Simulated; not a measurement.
GaBH: results and run times by method

GaBH has 3 atoms, and is taken here as neutral and with spin multiplicity 4, which need not be its ground state. A run at the full CI/6-31G level (40 basis functions) took 1.7 min, on 1 thread of an Arm Neoverse V1. Every run below took under five minutes.

Neighbour distances: Ga–B 1.90 Å, Ga–H 1.54 Å. The geometry need not be a minimum. Single points, run with an electronic-structure code.

Method         Basis                  Energy (hartree)  Correlation energy (hartree)  Wall time  Hardware                         Notes
LDA            6-31G (40 functions)   −1946.43478       –                             0.69 s     1 thread, Arm Neoverse V1        unrestricted
PBE            6-31G (40 functions)   −1949.43202       –                             1.1 s      1 thread, Arm Neoverse V1        unrestricted
r²SCAN         6-31G (40 functions)   −1949.74074       –                             2.8 s      1 thread, Arm Neoverse V1        unrestricted
HF             6-31G (40 functions)   −1948.03243       –                             0.63 s     1 thread, Arm Neoverse V1        unrestricted
HSE06          6-31G (40 functions)   −1949.48139       –                             1.6 s      1 thread, Arm Neoverse V1        unrestricted
PBE0           6-31G (40 functions)   −1949.48338       –                             1.3 s      1 thread, Arm Neoverse V1        unrestricted
ωB97M-V        6-31G (40 functions)   −1949.64287       –                             6.5 s      1 thread, Arm Neoverse V1        unrestricted
B2PLYP         6-31G (40 functions)   −1949.31049       –                             1.8 s      1 thread, Arm Neoverse V1        15 frozen orbitals; unrestricted
MP2            6-31G (40 functions)   −1948.09014       −0.05771                      0.54 s     1 thread, AMD EPYC 7B13 (Zen 3)  15 frozen orbitals; unrestricted
RPA@PBE        6-31G (40 functions)   −1948.15441       −0.14502                      1.3 s      1 thread, Arm Neoverse V1        15 frozen orbitals; unrestricted
MRCISD+Q(5,5)  6-31G (40 functions)   −1948.11325       –                             1.7 s      1 thread, Arm Neoverse V1        frozen core; restricted open-shell
CCSD(T)        6-31G (40 functions)   −1948.11304       −0.08061                      1.3 s      1 thread, Arm Neoverse V1        15 frozen orbitals; unrestricted
CCSDT          6-31G* (52 functions)  −1948.19854       −0.11567                      6.5 s      1 thread, Arm Neoverse V1        15 frozen orbitals; restricted open-shell
CCSDT(Q)       6-31G (40 functions)   −1948.11407       −0.08164                      3.7 s      1 thread, Arm Neoverse V1        15 frozen orbitals; unrestricted
full CI        6-31G (40 functions)   −1948.11406       –                             1.7 min    1 thread, Arm Neoverse V1        15 frozen orbitals; restricted open-shell

No ratio to PBE/6-31G is drawn for the higher levels, because of different hardware or settings or searches for a lower state. CCSDT(Q)/6-31G lies 1.03 millihartree below CCSD(T)/6-31G.

The full CI/6-31G run was launched with:
    dft run in.yaml --threads 1 --pin off --events-out ev --progress --plain --max-ram 2393MiB

Each time is the wall time of a single run on a host shared with other jobs, which makes it rough. The times of the program are those of a development build of December 2026. Unless noted, its times include a search for a lower state from other starts. The results hold for the settings shown, and need not be converged.
